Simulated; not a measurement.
# What PBE and CCSDT(Q) cost for PtB

PtB has 2 atoms, and is taken here with a charge of +1 and with spin multiplicity 3, which need not be its ground state. A run at the CCSDT(Q)/def2-TZVPP level (87 basis functions) needed 24 s, on one NVIDIA H100 GPU and 2 threads of an AMD EPYC 7R13 (Zen 3). Every run below took under a minute.

Neighbour distances: Pt–B 1.76 Å. Single points, computed with an electronic-structure code. Settings: def2-TZVPP (87 functions); unrestricted; core potential.

| Method | Energy (hartree) | Correlation energy (hartree) | Wall time | Hardware | Notes |
| --- | --- | --- | --- | --- | --- |
| PBE | −143.76889 | – | 10 s | 1 thread, AMD EPYC 7R13 (Zen 3) |  |
| r²SCAN | −143.80022 | – | 17 s | 1 thread, AMD EPYC 7R13 (Zen 3) |  |
| HF | −142.73800 | – | 4.1 s | 1 thread, AMD EPYC 7R13 (Zen 3) |  |
| B3LYP | −143.80501 | – | 9.0 s | 1 thread, AMD EPYC 7R13 (Zen 3) |  |
| HSE06 | −143.71393 | – | 9.5 s | 1 thread, AMD EPYC 7R13 (Zen 3) |  |
| ωB97M-V | −143.65495 | – | 27 s | 1 thread, AMD EPYC 7R13 (Zen 3) |  |
| B2PLYP | −143.52772 | – | 22 s | 1 thread, AMD EPYC 7R13 (Zen 3) | 5 frozen orbitals |
| RPA@PBE | −143.28744 | −0.59312 | 17 s | 1 thread, AMD EPYC 7R13 (Zen 3) | 5 frozen orbitals |
| CCSD(T) | −143.12955 | −0.39154 | 14 s | 1 × NVIDIA H100 + 2 threads, AMD EPYC 7R13 (Zen 3) | 5 frozen orbitals |
| CCSDT(Q) | −143.13021 | −0.39220 | 24 s | 1 × NVIDIA H100 + 2 threads, AMD EPYC 7R13 (Zen 3) | 5 frozen orbitals |

No ratio to PBE is drawn for the higher levels, because of different hardware or searches for a lower state. CCSDT(Q) lies 0.66 millihartree below CCSD(T).

The CCSDT(Q) run was launched with `dft run in.yaml --threads 2 --pin off --events-out ev --progress --plain --max-ram 24576MiB --backend cuda --devices 0, --max-vram 18GiB`.

Times are wall-clock times, each measured once on a shared host, where other jobs can slow it. Other jobs may have used the GPU too. The program was a development build of December 2026, and later builds may differ in speed. Unless noted, its times include a search for a lower state from other starts. The results hold for the settings shown, and need not be converged.
